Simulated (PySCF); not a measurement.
# The cost of calculations on CH5BO

The system is CH5BO in a periodic box. A run at the G₀W₀@PBE0 level (8 atoms, 1×1×1 k mesh) needed 33 s in PySCF, on 2 threads of an Intel Xeon Platinum 8259CL (Cascade Lake), building on an earlier run. Every run below took under a minute.

Cell: 8 atoms, edges of 13.000, 13.000 and 11.000 Å, angles of 90°. Single points, computed with PySCF 2.14.0. Settings: Gaussian basis pob-tzvp-rev2 (all-electron); a 1×1×1 k mesh; no spin polarisation; integrals read from an earlier run. Each run used 2 threads of an Intel Xeon Platinum 8259CL (Cascade Lake).
- RPA@PBE (3 frozen bands; time includes a second solve with a finite-size correction): 36 s; correlation energy −2.337 eV/atom
- G₀W₀@PBE0 (3 frozen bands): 33 s; gap 14.53 eV

No ratio is drawn from the two times, because of a start from an earlier run. The 14.53 eV of G₀W₀@PBE0 is a quasiparticle gap; its starting point has 9.48 eV.

The G₀W₀@PBE0 run was launched with `OMP_NUM_THREADS=2 python -u run.py > log`.

Times are wall-clock times, each measured once on a host shared with other jobs, which makes it rough. Gaps lie between the cell's highest filled and lowest empty level on the k mesh. Results belong to these settings; their convergence is not shown here.
